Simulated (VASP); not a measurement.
# Timings for Zn2Ga2O3: PBEsol and r²SCAN

The system is a crystal of composition Zn2Ga2O3. A run at the r²SCAN level (7 atoms, 12×12×4 k mesh) finished in 4.0 min in VASP, with 4 MPI ranks on an Intel Xeon 6975P-C (Granite Rapids).

Cell: 7 atoms, space group P-3m1, edges of 2.980, 2.980 and 13.776 Å, angles of 90°, 90° and 120°, 15.14 Å³ per atom. Single points with forces and stress, run with VASP 6.6.1. Settings: plane waves to 520 eV with PAW (Ga_d, O, Zn); no spin polarisation.
- PBEsol (12×12×2 mesh): 3.1 min with 1 MPI rank on an Intel Xeon Platinum 8259CL (Cascade Lake); no gap, pressure −4.5 GPa, largest force 0.333 eV/Å
- r²SCAN (12×12×4 mesh): 4.0 min with 4 MPI ranks on an Intel Xeon 6975P-C (Granite Rapids); no gap, pressure −4.8 GPa, largest force 0.493 eV/Å

No ratio is drawn from the two times, since the runs differ in hardware and settings.

The r²SCAN run was launched with `mpirun -np 4 vasp_std > vasp.out`.

Each time is the wall time of a single run on a shared host, where other jobs can slow it. The results hold for the settings shown, and need not be converged.
